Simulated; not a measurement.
The cost of calculations on C3H9FSn

C3H9FSn (SMILES FCC[CH2][SnH3]) has 14 atoms, and is taken here as neutral and with spin multiplicity 1. A run at the r²SCAN-D4/def2-SVP level (127 basis functions) finished in 4.8 s, on 2 threads of an Intel Xeon at 2.5 GHz (Skylake/Cascade Lake). Every run below took under ten seconds.

Neighbour distances include: Sn–C 2.17 Å, C–F 1.37 Å, C–C 1.52 Å, Sn–H 1.66 to 1.67 Å. Single points, computed with an electronic-structure code. Hardware for each run: 2 threads of an Intel Xeon at 2.5 GHz (Skylake/Cascade Lake).

Method     Basis                     Energy (hartree)  Wall time  Notes
r²SCAN-D4  def2-SVP (127 functions)  −433.62396        4.8 s      no search from other starts; core potential
HF         STO-3G (56 functions)     −6178.80581       1.4 s

No ratio is drawn from the two times, since the runs differ in settings.

The r²SCAN-D4/def2-SVP run was launched with:
    dft run input.yaml --threads 2 --pin off --max-ram 4350MiB --events-out events.jsonl --progress --plain --runs-dir runs

Each time is the wall time of a single run on a host shared with other jobs, which makes it rough. The times of the program are those of a development build of December 2026. Unless noted, its times include a search for a lower state from other starts. The results hold for the settings shown, and need not be converged.
